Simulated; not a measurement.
# ZrSi11O23 at 3 levels of theory: results, times and hardware

The system is a supercell of composition ZrSi11O23. A run at the HSE06 level (35 atoms, 1×1×1 shifted k mesh) needed 11 s, on 8 threads of an Intel Xeon 6975P-C (Granite Rapids).

Cell: 35 atoms, edges of 7.454, 7.454 and 10.042 Å, angles of 70.3°, 70.3° and 71.4°, 13.75 Å³ per atom. Single points with forces, run with an electronic-structure code. Settings: no spin polarisation. Hardware for each run: 8 threads of an Intel Xeon 6975P-C (Granite Rapids).

| Method | Basis | k mesh | Gap (eV) | Largest force (eV/Å) | Wall time |
| --- | --- | --- | --- | --- | --- |
| PBE | PAW (an earlier set), 420 eV | 2×2×2 shifted | 3.52 | 0.035 | 3.1 s |
| r²SCAN | PAW (an earlier set), 500 eV | 1×1×1 shifted | 3.95 | 0.473 | 2.4 s |
| HSE06 | PAW (an earlier set), 420 eV | 1×1×1 shifted | 4.86 | 0.569 | 11 s |

No ratio to PBE is drawn for r²SCAN or HSE06, since the runs differ in settings.

The HSE06 run was launched with `dft run input.yaml --threads 8 --pin off --max-ram 19783MiB --backend cpu --events-out ev --progress --plain --runs-dir out`.

Times are wall-clock times, each measured once on a host shared with other jobs, which makes it rough. The times of the program are those of a development build of December 2026. Gaps lie between the cell's highest filled and lowest empty level on the k mesh. The 1×1×1 mesh is coarse, and a denser one would cost more. The results hold for the settings shown, and need not be converged.
